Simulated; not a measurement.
# Timings for C3H5BrF: HF and r²SCAN

C3H5BrF (SMILES CC(F)[CH+]Br) has 10 atoms, and is taken here with a charge of +1 and with spin multiplicity 1. A run at the r²SCAN-D4/def2-SVP level (113 basis functions) needed 1.1 s, on 2 threads of an Intel Xeon 6975P-C (Granite Rapids). Every run below took under ten seconds.

Neighbour distances: C–Br 1.79 Å, C–F 1.35 Å, C–C 1.45 to 1.55 Å, C–H 1.09 to 1.12 Å. Single points, run with an electronic-structure code. Hardware for each run: 2 threads of an Intel Xeon 6975P-C (Granite Rapids).

| Method | Basis | Energy (hartree) | Wall time | Notes |
| --- | --- | --- | --- | --- |
| r²SCAN-D4 | def2-SVP (113 functions) | −2790.37517 | 1.1 s | no search from other starts |
| HF | STO-3G (43 functions) | −2757.54901 | 0.24 s |  |

No ratio is drawn from the two times, since the runs differ in settings.

The r²SCAN-D4/def2-SVP run was launched with `dft run input.yaml --threads 2 --pin off --max-ram 4350MiB --events-out events.jsonl --progress --plain --runs-dir runs`.

Times are wall-clock times, each measured once on a host shared with other jobs, which makes it rough. The times of the program are those of a development build of December 2026. Unless noted, its times include a search for a lower state from other starts. The results hold for the settings shown, and need not be converged.
